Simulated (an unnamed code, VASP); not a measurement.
# How long does PBE0 take for Os2O?

The system is a crystal of composition Os2O. A run at the PBE0 level (3 atoms, 6×6×6 k mesh) needed 94 min in VASP, with 4 MPI ranks on an Intel Xeon Platinum 8375C (Ice Lake).

Starting cell: 3 atoms, space group Fm-3m, edges of 3.580 Å, angles of 60°, 10.81 Å³ per atom. Relaxation of cell and atoms, run with the unnamed code. Further output: populations. Settings: plane waves to 420 eV with PAW; a 7×7×7 k mesh; spin-polarised; PBE. Result: relaxed volume 13.17 Å³/atom, no gap.

Another cell: 3 atoms, space group Fm-3m, edges of 3.462 Å, angles of 60°, 9.78 Å³ per atom. Single point with populations, run with VASP 6.6.1. Settings: plane waves to 520 eV with PAW (O, Os); a 6×6×6 k mesh; spin-polarised. PBE0 took 94 min with 4 MPI ranks on an Intel Xeon Platinum 8375C (Ice Lake). Result: no gap, pressure 139.2 GPa, net moment 0.05 μB.

The time of PBE0 includes a first step with PBE, which took 12 s.

Each step of the PBE0 run was launched with `mpirun -np 4 vasp_std > vasp.out`.

Times are wall-clock times, each measured once on a host shared with other jobs, which makes it rough. The unnamed code was a development build of December 2026. Some runs may not have reached the lowest state. Results belong to these settings; their convergence is not shown here.
